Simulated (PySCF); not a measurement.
C4H14GaNSi2: results and run times by method

C4H14GaNSi2 (SMILES [SiH3][N]([SiH3])[Ga]1[CH2]CC[CH2]1) has 22 atoms, and is taken here as neutral and with spin multiplicity 1. An NMR calculation at the PBE0/pcSseg-1 level (244 basis functions) finished in 57 s in PySCF, on 1 thread of an Arm Neoverse V2. Every run below took under five minutes.

Neighbour distances include: Ga–N 1.85 Å, Ga–C 1.98 Å, Si–N 1.75 Å, C–C 1.54 Å. NMR calculations, computed with PySCF 2.14.0 (with in-house routines). Settings: pcSseg-1 (244 functions); density fitting. Each run used 1 thread of an Arm Neoverse V2.

Method  Mean C shielding (ppm)  Mean H shielding (ppm)  HOMO–LUMO gap (eV)  Wall time  Notes
PBE     158.6                   28.36                   4.54                64 s
PBE0    165.3                   28.57                   6.51                57 s       also field gradients

No cost ratio is given, since the runs differ in settings.

Each time is the wall time of a single run on a shared host, where other jobs can slow it. The results hold for the settings shown, and need not be converged.
